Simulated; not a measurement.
# CaTl2O4: results and run times by method

The system is a crystal of composition CaTl2O4. A run at the r²SCAN level (14 atoms, 7×7×2 k mesh) took 70 s, on 1 thread of an Arm Neoverse V2. Every run below took under five minutes.

Cell: 14 atoms, space group Cmcm, edges of 5.793, 5.793 and 10.513 Å, angles of 90°, 90° and 146.5°, 13.91 Å³ per atom. Single points with forces, stress, populations and field gradients, run with an electronic-structure code. Settings: a 7×7×2 k mesh; no spin polarisation. Each run used 1 thread of an Arm Neoverse V2.

| Method | Basis | Gap (eV) | Pressure (GPa) | Largest force (eV/Å) | Wall time |
| --- | --- | --- | --- | --- | --- |
| PBE | PAW, 420 eV | 0.12 | 4.4 | 0.242 | 28 s |
| r²SCAN | PAW, 500 eV | 0.38 | −0.5 | 0.027 | 70 s |

No cost ratio is given, since the runs differ in settings.

The r²SCAN run was launched with `dft run input.yaml --threads 1 --pin off --max-ram 2560MiB --backend cpu --events-out ev --progress --plain --runs-dir out`.

Each time is the wall time of a single run on a shared host, where other jobs can slow it. The times of the program are those of a development build of December 2026. Gaps are read on the k mesh, which can miss the band edges. The results hold for the settings shown, and need not be converged.
